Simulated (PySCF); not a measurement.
# The cost of calculations on C3H9AlOSi

C3H9AlOSi (SMILES [SiH3][O][AlH][CH]1CC1) has 15 atoms, and is taken here as neutral and with spin multiplicity 1. A TDDFT calculation at the PBE0/def2-SVPD level (203 basis functions) finished in 31 s in PySCF, on 1 thread of an Arm Neoverse V1.

Neighbour distances include: Si–O 1.64 Å, Al–O 1.67 Å, Al–C 1.98 Å, C–C 1.49 to 1.52 Å. TDDFT calculations with polarisability, run with PySCF 2.14.0 (with in-house routines). Settings: def2-SVPD (203 functions); density fitting. Each one ran with 1 thread of an Arm Neoverse V1.

| Method | Lowest singlet excitation (eV) | HOMO–LUMO gap (eV) | Wall time | Notes |
| --- | --- | --- | --- | --- |
| BP86 | 4.96 | 4.87 | 31 s | 1 singlet; Tamm–Dancoff |
| PBE0 | 5.43 | 6.84 | 31 s | 6 singlets and 2 triplets |

No cost ratio is given, since the runs differ in settings.

Times are wall-clock times, each measured once on a host shared with other jobs, which makes it rough. Results belong to these settings; their convergence is not shown here.
